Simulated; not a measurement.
Timings for BSiH4O: PBE, CCSD(T) and more

BSiH4O has 7 atoms, and is taken here with a charge of +1 and with spin multiplicity 1. A run at the CCSD(T)/def2-TZVPP level (160 basis functions) finished in 14 s, on 2 threads of an Arm Neoverse V2. Every run below took under a minute.

Neighbour distances: B–Si 2.03 Å, B–O 1.23 Å, Si–H 1.48 Å, O–H 0.96 Å. Single points, run with an electronic-structure code. Settings: def2-TZVPP (160 functions). Each one ran with 2 threads of an Arm Neoverse V2.

Method     Energy (hartree)  Correlation energy (hartree)  HOMO–LUMO gap (eV)  Wall time  Notes
PBE-D4     −391.47194        –                             –                   1.1 s
r²SCAN-D4  −391.66386        –                             –                   2.5 s
B3LYP-D4   −391.78413        –                             –                   1.8 s
PBE0-D4    −391.50754        –                             8.29                1.6 s
ωB97M-V    −391.68670        –                             –                   5.5 s
CCSD(T)    −391.10282        −0.47689                      –                   14 s       7 frozen orbitals

On like hardware and at like settings, r²SCAN-D4 took about 2.2 times as long as PBE-D4, ωB97M-V about 4.8 times and CCSD(T) about 12 times.

The CCSD(T) run was launched with:
    dft run in.yaml --threads 2 --pin off --events-out ev --progress --plain --max-ram 4352MiB

Times are wall-clock times, each measured once on a shared host, where other jobs can slow it. The program was a development build of December 2026, and later builds may differ in speed. Unless noted, its times include a search for a lower state from other starts. Results belong to these settings; their convergence is not shown here.
